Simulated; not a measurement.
# What HF and r²SCAN cost for C3H3NaZn

C3H3NaZn has 8 atoms, and is taken here as neutral and with spin multiplicity 1. A run at the r²SCAN-D4/def2-SVP level (103 basis functions) needed 4.8 s, on 2 threads of an Intel Xeon at 2.5 GHz (Skylake/Cascade Lake). Every run below took under ten seconds.

Neighbour distances include: Na–Zn 2.54 Å, Zn–C 2.26 Å, Na–C 2.44 to 2.84 Å, C–C 1.26 to 1.35 Å. Single points, computed with an electronic-structure code. Each run used 2 threads of an Intel Xeon at 2.5 GHz (Skylake/Cascade Lake).

| Method | Basis | Energy (hartree) | HOMO–LUMO gap (eV) | Wall time | Notes |
| --- | --- | --- | --- | --- | --- |
| r²SCAN-D4 | def2-SVP (103 functions) | −2057.20655 | 2.45 | 4.8 s | no search from other starts |
| HF | STO-3G (45 functions) | −2030.93555 | – | 5.1 s |  |

No ratio is drawn from the two times, since the runs differ in settings.

The r²SCAN-D4/def2-SVP run was launched with `dft run input.yaml --threads 2 --pin off --max-ram 4350MiB --events-out events.jsonl --progress --plain --runs-dir runs`.

Each time is the wall time of a single run on a shared host, where other jobs can slow it. The program was a development build of December 2026, and later builds may differ in speed. Unless noted, its times include a search for a lower state from other starts. Results belong to these settings; their convergence is not shown here.
